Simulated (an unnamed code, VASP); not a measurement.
WAg2O4 at 2 levels of theory: results, times and hardware

The system is a crystal of composition WAg2O4. A relaxation of cell and atoms at the r²SCAN+rVV10 level (7 atoms, 8×8×8 k mesh) finished in 59 s in the unnamed code, on 4 threads of an Arm Neoverse V1.

Starting cell: 7 atoms, space group I4/mmm, edges of 6.976 Å, angles of 148.3°, 148.3° and 45.4°, 13.34 Å³ per atom. Relaxation of cell and atoms, computed with the unnamed code. Settings: plane waves to 500 eV with PAW; an 8×8×8 k mesh; no spin polarisation. r²SCAN+rVV10 took 59 s on 4 threads of an Arm Neoverse V1. Result: relaxed volume 13.20 Å³/atom, gap 0.19 eV.

The cell is the same as at the start above. Single point with forces and stress, run with VASP 6.6.1. Settings: plane waves to 600 eV with PAW (Ag, O, W_sv); an 8×8×8 k mesh; no spin polarisation; PBEsol, with 1 MPI rank on an AMD EPYC (Zen 5). Result: no gap, pressure 0.9 GPa, largest force 0.220 eV/Å.

The r²SCAN+rVV10 run was launched with:
    dft run input.yaml --threads 4 --pin off --max-ram 4608MiB --backend cpu --events-out ev --progress --plain --runs-dir out

Times are wall-clock times, each measured once on a shared host, where other jobs can slow it. The times of the unnamed code are those of a development build of December 2026. Gaps are read on the k mesh, which can miss the band edges. Results belong to these settings; their convergence is not shown here.
